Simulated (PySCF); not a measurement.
# C4H3NO2 at 2 levels of theory: results, times and hardware

C4H3NO2 has 10 atoms, and is taken here with a charge of +1 and with spin multiplicity 2. A run at the PBE0-D3(BJ)/ma-def2-TZVP level (263 basis functions) took 2.2 min in PySCF, on 1 thread of an Arm Neoverse N1. Every run below took under five minutes.

Neighbour distances include: C–O 1.20 Å, C–N 1.39 Å, C–C 1.34 to 1.50 Å, N–H 1.01 Å. Single points, run with PySCF 2.14.0 (with in-house routines). Settings: ma-def2-TZVP (263 functions); unrestricted; density fitting. Hardware for each run: 1 thread of an Arm Neoverse N1.

| Method | Energy (hartree) | Wall time |
| --- | --- | --- |
| BLYP-D3(BJ) | −359.16569 | 65 s |
| PBE0-D3(BJ) | −358.81169 | 2.2 min |

No cost ratio is given, because of possibly different loads on the hosts.

Times are wall-clock times, each measured once on a host shared with other jobs, which makes it rough. The results hold for the settings shown, and need not be converged.
